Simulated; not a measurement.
How long does r²SCAN take for C2H4FN?

C2H4FN (SMILES FC1CN1) has 8 atoms, and is taken here as neutral and with spin multiplicity 1. A run at the r²SCAN-D4/def2-SVP level (76 basis functions) finished in 1.1 s, on 2 threads of an Intel Xeon Platinum 8259CL (Cascade Lake).

Neighbour distances include: C–F 1.36 Å, C–N 1.42 to 1.45 Å, C–C 1.47 Å, N–H 1.01 Å. Single points, run with an electronic-structure code. Each one ran with 2 threads of an Intel Xeon Platinum 8259CL (Cascade Lake).

Method     Basis                    Energy (hartree)  HOMO–LUMO gap (eV)  Wall time  Notes
r²SCAN-D4  def2-SVP (76 functions)  −232.86193        7.78                1.1 s      no search from other starts
HF         STO-3G (24 functions)    −228.84817        –                   0.14 s

No cost ratio is given, since the runs differ in settings.

The r²SCAN-D4/def2-SVP run was launched with:
    dft run input.yaml --threads 2 --pin off --max-ram 4350MiB --events-out events.jsonl --progress --plain --runs-dir runs

Times are wall-clock times, each measured once on a shared host, where other jobs can slow it. The times of the program are those of a development build of December 2026. Unless noted, its times include a search for a lower state from other starts. Results belong to these settings; their convergence is not shown here.
